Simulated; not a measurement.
# LaTaO3 at 2 levels of theory: results, times and hardware

The system is a crystal of composition LaTaO3. A run at the r²SCAN level (10 atoms, 12×12×6 k mesh) took 2.6 min, on 1 thread of an Arm Neoverse V2. Every run below took under five minutes.

Cell: 10 atoms, space group Cmcm, edges of 5.538, 5.538 and 7.547 Å, angles of 90°, 90° and 145°, 13.28 Å³ per atom. Single points, run with an electronic-structure code. Settings: a 12×12×6 k mesh; no spin polarisation. Each one ran with 1 thread of an Arm Neoverse V2.
- PBE (plane waves to 420 eV with PAW; started from an earlier run; also analysis of states): 58 s; gap 0.09 eV
- r²SCAN (plane waves to 500 eV with PAW; also forces and stress): 2.6 min; gap 0.21 eV, pressure −3.0 GPa, largest force 0.234 eV/Å

No cost ratio is given, since the runs differ in settings.

The r²SCAN run was launched with `dft run input.yaml --threads 1 --pin off --max-ram 2560MiB --backend cpu --events-out ev --progress --plain --runs-dir out`.

Each time is the wall time of a single run on a host shared with other jobs, which makes it rough. The times of the program are those of a development build of December 2026. Gaps are read on the k mesh, which can miss the band edges. Results belong to these settings; their convergence is not shown here.
